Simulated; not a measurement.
# How long does r²SCAN take for LaZr2O2?

The system is a crystal of composition LaZr2O2. A run at the r²SCAN level (5 atoms, 12×12×12 k mesh) needed 29 s, on 1 thread of an Intel Xeon 6975P-C (Granite Rapids).

Cell: 5 atoms, space group R-3m, edges of 8.561 Å, angles of 22.7°, 16.44 Å³ per atom. Single points with forces and stress, computed with an electronic-structure code. Settings: a 12×12×12 k mesh; no spin polarisation. Each one ran with 1 thread of an Intel Xeon 6975P-C (Granite Rapids).
- PBE (plane waves to 420 eV with PAW; also bands on a path, DOS, Bader charges, populations and fields on a grid): 64 s; no gap, pressure 0.0 GPa, largest force 0.004 eV/Å
- r²SCAN (plane waves to 500 eV with PAW): 29 s; no gap, pressure −1.2 GPa, largest force 0.044 eV/Å

No ratio is drawn from the two times, since the runs differ in settings.

The r²SCAN run was launched with `dft run input.yaml --threads 1 --pin off --max-ram 2560MiB --backend cpu --events-out ev --progress --plain --runs-dir out`.

Each time is the wall time of a single run on a shared host, where other jobs can slow it. The program was a development build of December 2026, and later builds may differ in speed. Results belong to these settings; their convergence is not shown here.
